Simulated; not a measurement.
# Timings for C2H2In: PBE, CCSD(T) and more

C2H2In has 5 atoms, and is taken here as neutral and with spin multiplicity 2. A run at the CCSD(T)/def2-TZVPP level (140 basis functions) needed 78 s, on 2 threads of an Arm Neoverse V2.

Neighbour distances: In–C 2.11 Å, C–C 1.22 Å, In–H 1.71 Å. Single points, run with an electronic-structure code. Settings: def2-TZVPP (140 functions); unrestricted; core potential. Each run used 2 threads of an Arm Neoverse V2.

| Method | Energy (hartree) | Correlation energy (hartree) | Wall time | Notes |
| --- | --- | --- | --- | --- |
| PBE-D4 | −267.26380 | – | 4.8 s |  |
| r²SCAN-D4 | −267.39056 | – | 10 s |  |
| B3LYP-D4 | −267.44043 | – | 9.5 s |  |
| PBE0-D4 | −267.26579 | – | 6.5 s |  |
| ωB97M-V | −267.27799 | – | 33 s |  |
| CCSD(T) | −266.54917 | −0.58443 | 78 s | 6 frozen orbitals |

No ratio to PBE-D4 is drawn for the higher levels, because of different settings or searches for a lower state. ⟨S²⟩ of the unrestricted determinant reaches 1.14, against 0.75 for a pure spin state.

Another geometry was used too. Neighbour distances: In–C 2.12 Å, C–C 1.24 Å, In–H 1.72 Å. Single points, computed with an electronic-structure code. Settings: def2-TZVP (124 functions); unrestricted; core potential. Hardware for each run: 1 thread of an Arm Neoverse V2.

| Method | Energy (hartree) | Correlation energy (hartree) | Wall time | Notes |
| --- | --- | --- | --- | --- |
| PBE | −267.26076 | – | 9.3 s |  |
| HF | −265.96439 | – | 10 s |  |
| MP2 | −266.47812 | −0.51372 | 13 s | 6 frozen orbitals |

No ratio to PBE is drawn for MP2, because of searches for a lower state. ⟨S²⟩ of the unrestricted determinant reaches 1.20, against 0.75 for a pure spin state.

The CCSD(T)/def2-TZVPP run was launched with `dft run in.yaml --threads 2 --pin off --events-out ev --progress --plain --max-ram 4352MiB`.

Each time is the wall time of a single run on a shared host, where other jobs can slow it. The program was a development build of December 2026, and later builds may differ in speed. Unless noted, its times include a search for a lower state from other starts. The results hold for the settings shown, and need not be converged.
